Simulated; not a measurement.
# C2H2GeSi: results and run times by method

C2H2GeSi (SMILES C#C[Si]#[GeH]) has 6 atoms, and is taken here as neutral and with spin multiplicity 1. A run at the r²SCAN-D4/def2-SVP level (88 basis functions) finished in 2.5 s, on 2 threads of an Intel Xeon at 2.5 GHz (Skylake/Cascade Lake). Every run below took under ten seconds.

Neighbour distances include: Ge–Si 2.43 Å, Si–C 1.87 Å, C–C 1.21 Å, Ge–H 1.67 Å. Single points, computed with an electronic-structure code. Each one ran with 2 threads of an Intel Xeon at 2.5 GHz (Skylake/Cascade Lake).

| Method | Basis | Energy (hartree) | Wall time | Notes |
| --- | --- | --- | --- | --- |
| r²SCAN-D4 | def2-SVP (88 functions) | −2443.26674 | 2.5 s | no search from other starts |
| HF | STO-3G (39 functions) | −2413.12504 | 0.59 s |  |

No ratio is drawn from the two times, since the runs differ in settings.

The r²SCAN-D4/def2-SVP run was launched with `dft run input.yaml --threads 2 --pin off --max-ram 4350MiB --events-out events.jsonl --progress --plain --runs-dir runs`.

Times are wall-clock times, each measured once on a host shared with other jobs, which makes it rough. The times of the program are those of a development build of December 2026. Unless noted, its times include a search for a lower state from other starts. The results hold for the settings shown, and need not be converged.
